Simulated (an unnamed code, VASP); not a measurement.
# What PBE and r²SCAN cost for Cd2ZnSe3

The system is a crystal of composition Cd2ZnSe3. A run at the r²SCAN level (6 atoms, 10×10×10 k mesh) took 1.7 min in the unnamed code, on 1 thread of an Intel Xeon Platinum 8488C (Sapphire Rapids), building on an earlier run.

Cell: 6 atoms, space group I-4m2, edges of 9.617 Å, angles of 154.4°, 154.4° and 36.5°, 27.55 Å³ per atom. Single points, computed with the unnamed code. Settings: a 10×10×10 k mesh; no spin polarisation. Hardware for each run: 1 thread of an Intel Xeon Platinum 8488C (Sapphire Rapids).
- LDA (plane waves to 420 eV with PAW; also forces, stress, bands on a path, DOS, Bader charges, populations and fields on a grid): 5.7 min; gap 0.34 eV, pressure −4.6 GPa, largest force 0.033 eV/Å
- PBE (plane waves to 420 eV with PAW; started from an earlier run; also bands on a path): 1.8 min; gap 0.61 eV
- r²SCAN (plane waves to 500 eV with PAW; started from an earlier run; also analysis of states): 1.7 min; gap 1.11 eV

No ratio to PBE is drawn for r²SCAN, since the runs differ in settings.

Starting cell: 6 atoms, space group P3m1, edges of 4.186, 4.186 and 10.329 Å, angles of 90°, 90° and 120°, 26.13 Å³ per atom. Relaxation of cell and atoms, computed with VASP 6.6.1. Settings: plane waves to 550 eV with PAW (Cd, Se, Zn); a 6×6×2 k mesh; no spin polarisation; r²SCAN+rVV10 with 1 MPI rank on an Intel Xeon (Emerald Rapids). Result: relaxed volume 26.49 Å³/atom, gap 1.08 eV.

The r²SCAN run was launched with `dft run input.yaml --threads 1 --pin off --max-ram 2560MiB --backend cpu --events-out ev --progress --plain --runs-dir out`.

Each time is the wall time of a single run on a shared host, where other jobs can slow it. The unnamed code was a development build of December 2026, and later builds may differ in speed. Gaps are read on the k mesh, which can miss the band edges. The results hold for the settings shown, and need not be converged.
